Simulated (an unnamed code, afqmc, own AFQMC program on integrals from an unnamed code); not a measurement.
Timings for VNH2: PBE, CCSD(T) and more

VNH2 has 4 atoms, and is taken here with a charge of +1 and with spin multiplicity 6, which need not be its ground state. A run at the CCSD(T)/def2-QZVPP level (210 basis functions) needed 67 s in the unnamed code, on one NVIDIA H100 GPU and 1 thread of an AMD EPYC 7R13 (Zen 3).

Neighbour distances: V–N 2.19 Å, N–H 1.02 Å. Single points, run with the unnamed code. Settings: unrestricted.

Method    Basis                       Energy (hartree)  Correlation energy (hartree)  Wall time  Hardware                                           Notes
PBE       def2-SVP (55 functions)     −999.12358        –                             31 s       1 thread, Arm Neoverse V1
r²SCAN    def2-SVP (55 functions)     −999.37913        –                             65 s       1 thread, AMD EPYC 7R13 (Zen 3)
HF        def2-SVP (55 functions)     −998.11942        –                             5.5 s      1 thread, Arm Neoverse V1
B3LYP     def2-SVP (55 functions)     −999.45102        –                             29 s       1 thread, Arm Neoverse V1
BHLYP     def2-SVP (55 functions)     −999.39084        –                             37 s       1 thread, Arm Neoverse V1
HSE06     def2-SVP (55 functions)     −999.15616        –                             12 s       1 thread, Arm Neoverse V1
B2PLYP    def2-SVP (55 functions)     −999.11086        –                             60 s       1 thread, Arm Neoverse V1                          10 frozen orbitals
RPA@PBE   def2-SVP (55 functions)     −998.45068        −0.35908                      42 s       1 thread, Arm Neoverse V1                          10 frozen orbitals
CCSD(T)   def2-TZVPP (123 functions)  −998.56404        −0.25626                      65 s       1 × NVIDIA H100 + 1 thread, AMD EPYC 7R13 (Zen 3)  10 frozen orbitals
CCSD(T)   def2-QZVPP (210 functions)  −998.60008        −0.27181                      67 s       1 × NVIDIA H100 + 1 thread, AMD EPYC 7R13 (Zen 3)  10 frozen orbitals
CCSDT(Q)  def2-SVP (55 functions)     −998.31807        −0.19864                      2.1 min    1 thread, Arm Neoverse V1                          10 frozen orbitals

No ratio to PBE/def2-SVP is drawn for the higher levels, because of different hardware or settings or searches for a lower state. The T1 diagnostic reaches 0.071, so coupled cluster is less dependable here than usual.

The geometry is the same as above. Single point, computed with afqmc (an in-house AFQMC program). Settings: def2-SVP (55 functions); unrestricted; 11 correlated electrons; integrals made beforehand; AFQMC/HF (phaseless, with the HF trial state; statistical error 0.98 millihartree). Result: energy −998.31488 hartree.

The CCSD(T)/def2-QZVPP run was launched with:
    dft run in.yaml --threads 1 --pin off --events-out ev --progress --plain --max-ram 24576MiB --backend cuda --devices 0, --max-vram 18GiB

Each time is the wall time of a single run on a shared host, where other jobs can slow it. Other jobs may have used the GPU too. The times of the unnamed code are those of a development build of December 2026. Unless noted, its times include a search for a lower state from other starts. Results belong to these settings; their convergence is not shown here.
